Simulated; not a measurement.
# Hf2S4 at 7 levels of theory: results, times and hardware

Hf2S4 has 6 atoms, and is taken here with a charge of −1 and with spin multiplicity 2. A run at the RPA@PBE/def2-TZVPD level (270 basis functions) took 24 s, on 4 threads of an Arm Neoverse V2, building on an earlier run. Every run below took under a minute.

Neighbour distances: Hf–Hf 2.66 Å, Hf–S 2.46 to 2.69 Å, S–S 2.12 Å. Single points, computed with an electronic-structure code. Settings: def2-TZVPD (270 functions); unrestricted; no search from other starts; core potential; started from an earlier run. Each run used 4 threads of an Arm Neoverse V2.

| Method | Energy (hartree) | Correlation energy (hartree) | Wall time | Notes |
| --- | --- | --- | --- | --- |
| PBE-D4 | −1688.51113 | – | 15 s | also forces |
| r²SCAN-D4 | −1689.07049 | – | 30 s |  |
| PBE0-D4 | −1688.55575 | – | 26 s |  |
| r²SCAN0-D4 | −1688.95911 | – | 49 s |  |
| B2PLYP | −1688.38097 | – | 27 s | 20 frozen orbitals |
| MP2 | −1686.62570 | −1.26593 | 15 s | 20 frozen orbitals |
| RPA@PBE | −1687.20549 | −1.98269 | 24 s | 20 frozen orbitals |

No ratio to PBE-D4 is drawn for the higher levels, since the runs differ in settings. The highest filled level lies above zero in at least one run, where the extra charge is then held only by the finite basis. ⟨S²⟩ of the unrestricted determinant reaches 1.61, against 0.75 for a pure spin state.

The RPA@PBE run was launched with `dft run in.yaml --threads 4 --pin off --events-out ev --progress --plain --max-ram 4787MiB`.

Times are wall-clock times, each measured once on a shared host, where other jobs can slow it. The program was a development build of December 2026, and later builds may differ in speed. Results belong to these settings; their convergence is not shown here.
